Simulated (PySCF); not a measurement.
# How long does PBE0 take for C5H8GeN2?

C5H8GeN2 (SMILES Cc1nc[c]([GeH3])cn1) has 16 atoms, and is taken here as neutral and with spin multiplicity 1. A run at the PBE0/def2-SVP level (170 basis functions) needed 19 s in PySCF, on 1 thread of an Arm Neoverse N1. Every run below took under a minute.

Neighbour distances include: Ge–C 1.95 Å, C–N 1.32 to 1.33 Å, C–C 1.39 to 1.49 Å, Ge–H 1.49 Å. Single point, computed with PySCF 2.14.0 (with in-house routines). Settings: def2-SVP (170 functions); density fitting; continuum solvent, water. PBE0 took 19 s on 1 thread of an Arm Neoverse N1. Result: energy −2380.74705 hartree, HOMO–LUMO gap 6.18 eV, dipole 1.74 D.

The geometry is the same as above. NMR calculation with field gradients, run with PySCF 2.14.0 (with in-house routines). Settings: pcSseg-1 (200 functions); density fitting; continuum solvent, water. KT3 took 42 s on 1 thread of an Arm Neoverse N1. Result: mean C shielding 60.9 ppm, mean H shielding 27.00 ppm, HOMO–LUMO gap 3.94 eV.

Each time is the wall time of a single run on a host shared with other jobs, which makes it rough. Results belong to these settings; their convergence is not shown here.
